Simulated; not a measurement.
# The cost of calculations on C2H6BeFSi

C2H6BeFSi (SMILES [CH3][Be][Si+](C)F) has 11 atoms, and is taken here with a charge of +1 and with spin multiplicity 1. A run at the r²SCAN-D4/def2-SVP level (99 basis functions) finished in 0.78 s, on 2 threads of an Intel Xeon 6975P-C (Granite Rapids).

Neighbour distances include: Si–F 1.60 Å, Si–C 1.88 Å, Be–Si 2.19 Å, Be–C 1.69 Å. Single points, computed with an electronic-structure code. Each one ran with 2 threads of an Intel Xeon 6975P-C (Granite Rapids).
- r²SCAN-D4 (def2-SVP, 99 functions; no search from other starts): 0.78 s; energy −483.28413 hartree
- HF (STO-3G, 35 functions): 0.10 s; energy −476.23650 hartree

No cost ratio is given, since the runs differ in settings.

The r²SCAN-D4/def2-SVP run was launched with `dft run input.yaml --threads 2 --pin off --max-ram 4350MiB --events-out events.jsonl --progress --plain --runs-dir runs`.

Times are wall-clock times, each measured once on a host shared with other jobs, which makes it rough. The program was a development build of December 2026, and later builds may differ in speed. Unless noted, its times include a search for a lower state from other starts. The results hold for the settings shown, and need not be converged.
